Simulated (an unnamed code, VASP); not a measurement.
# What PBE and HSE06 cost for InSe

The system is a crystal of composition InSe. A run at the HSE06 level (8 atoms, 6×6×2 k mesh) needed 3.2 min in the unnamed code, on one NVIDIA H100 GPU and 2 threads of an AMD EPYC 7R13 (Zen 3).

Cell: 8 atoms, space group P6_3/mmc, edges of 4.018, 4.018 and 16.926 Å, angles of 90°, 90° and 120°, 29.58 Å³ per atom. Single points with forces, stress and bands on a path, computed with the unnamed code. Settings: no spin polarisation.

| Method | Basis | k mesh | Gap (eV) | Pressure (GPa) | Largest force (eV/Å) | Wall time | Hardware | Notes |
| --- | --- | --- | --- | --- | --- | --- | --- | --- |
| PBE | PAW, 420 eV | 12×12×2 | 0.45 | 2.4 | 0.195 | 24 s | 2 threads, AMD EPYC 7R13 (Zen 3) |  |
| r²SCAN | PAW, 500 eV | 12×12×2 | 0.88 | 0.8 | 0.029 | 40 s | 2 threads, AMD EPYC 7R13 (Zen 3) | also fields on a grid |
| HF | PAW, 420 eV | 6×6×2 | 6.74 | 3.3 | 0.479 | 6.6 min | 4 threads, Arm Neoverse V1 | also fields on a grid |
| HSE06 | PAW, 420 eV | 6×6×2 | 1.19 | 0.7 | 0.116 | 3.2 min | 1 × NVIDIA H100 + 2 threads, AMD EPYC 7R13 (Zen 3) |  |
| PBE0 | PAW, 420 eV | 6×6×2 | 1.78 | 0.6 | 0.130 | 3.8 min | 1 × NVIDIA H100 + 2 threads, AMD EPYC 7R13 (Zen 3) |  |

No ratio to PBE is drawn for r²SCAN, HSE06 or PBE0, since the runs differ in hardware or settings.

Starting cell: 8 atoms, space group P6_3/mmc, edges of 4.050, 4.050 and 16.930 Å, angles of 90°, 90° and 120°, 30.06 Å³ per atom. Relaxations of cell and atoms, computed with VASP 6.6.1. Settings: a 6×6×2 k mesh; no spin polarisation.

| Method | Basis | Relaxed volume (Å³/atom) | Gap (eV) | Hardware |
| --- | --- | --- | --- | --- |
| PBE | PAW (In_d, Se), 600 eV | 32.89 | 0.63 | 1 MPI rank, Intel Xeon 6975P-C (Granite Rapids) |
| r²SCAN | PAW (In_d, Se), 550 eV | 30.37 | 0.82 | 1 MPI rank, Intel Xeon |

Each step of the r²SCAN (VASP) run was launched with `mpirun -np 1 vasp_std > vasp.out`.

Each time is the wall time of a single run on a shared host, where other jobs can slow it. Other jobs may have used the GPU too. The unnamed code was a development build of December 2026, and later builds may differ in speed. Gaps are read on the k mesh, which can miss the band edges. Results belong to these settings; their convergence is not shown here.
